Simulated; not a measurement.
# What PBE and r²SCAN cost for Zr7SiO16

The system is a periodic cell of composition Zr7SiO16. A relaxation of cell and atoms at the r²SCAN level (24 atoms, 2×4×4 k mesh) needed 49 s, on 8 threads of an Intel Xeon Platinum 8259CL (Cascade Lake). Every run below took under a minute.

Starting cell: 24 atoms, space group P4/mmm, edges of 10.125, 5.062 and 5.062 Å, angles of 90°, 10.81 Å³ per atom. Relaxations of cell and atoms, run with an electronic-structure code. Settings: a 2×4×4 k mesh; no spin polarisation.

| Method | Basis | Relaxed volume (Å³/atom) | Gap (eV) | Wall time | Hardware |
| --- | --- | --- | --- | --- | --- |
| PBE | PAW (an earlier set), 420 eV | 10.82 | 0.67 | 25 s | 8 threads, Intel Xeon Platinum 8559C (Emerald Rapids) |
| PBEsol | PAW (an earlier set), 420 eV | 10.50 | 0.66 | 22 s | 8 threads, Intel Xeon Platinum 8559C (Emerald Rapids) |
| r²SCAN | PAW (an earlier set), 500 eV | 10.62 | 1.21 | 49 s | 8 threads, Intel Xeon Platinum 8259CL (Cascade Lake) |

No ratio to PBE is drawn for r²SCAN, since the runs differ in hardware and settings.

The r²SCAN run was launched with `dft run input.yaml --threads 8 --pin off --max-ram 24576MiB --backend cpu --events-out ev --progress --plain --runs-dir out`.

Times are wall-clock times, each measured once on a shared host, where other jobs can slow it. The program was a development build of December 2026, and later builds may differ in speed. Gaps are read on the k mesh, which can miss the band edges. Results belong to these settings; their convergence is not shown here.
